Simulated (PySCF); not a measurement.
# C15H15NO3 at 3 levels of theory: results, times and hardware

C15H15NO3 (SMILES Nc1c(O)cccc1C(=O)OCCc1ccccc1) has 34 atoms, and is taken here as neutral and with spin multiplicity 1. An NMR calculation at the B3LYP/pcSseg-1 level (398 basis functions) needed 9.8 min in PySCF, on 1 thread of an Intel Xeon Platinum 8375C (Ice Lake). Every run below took under ten minutes.

Neighbour distances include: C–O 1.22 to 1.42 Å, C–N 1.38 Å, C–C 1.37 to 1.54 Å, O–H 0.97 Å. NMR calculations, computed with PySCF 2.14.0 (with in-house routines). Settings: pcSseg-1 (398 functions); density fitting. Each run used 1 thread of an Intel Xeon Platinum 8375C (Ice Lake).
- PBE: 7.1 min; mean C shielding 58.4 ppm, mean H shielding 25.66 ppm, HOMO–LUMO gap 2.99 eV
- B3LYP: 9.8 min; mean C shielding 54.7 ppm, mean H shielding 25.87 ppm, HOMO–LUMO gap 4.44 eV
- PBE0 (also fields on a grid): 5.3 min; mean C shielding 60.7 ppm, mean H shielding 25.68 ppm, HOMO–LUMO gap 4.82 eV

No ratio to PBE is drawn for B3LYP or PBE0, because of different settings or possibly different loads on the hosts. A busy host probably lengthened the run of B3LYP.

Each time is the wall time of a single run on a shared host, where other jobs can slow it. Results belong to these settings; their convergence is not shown here.
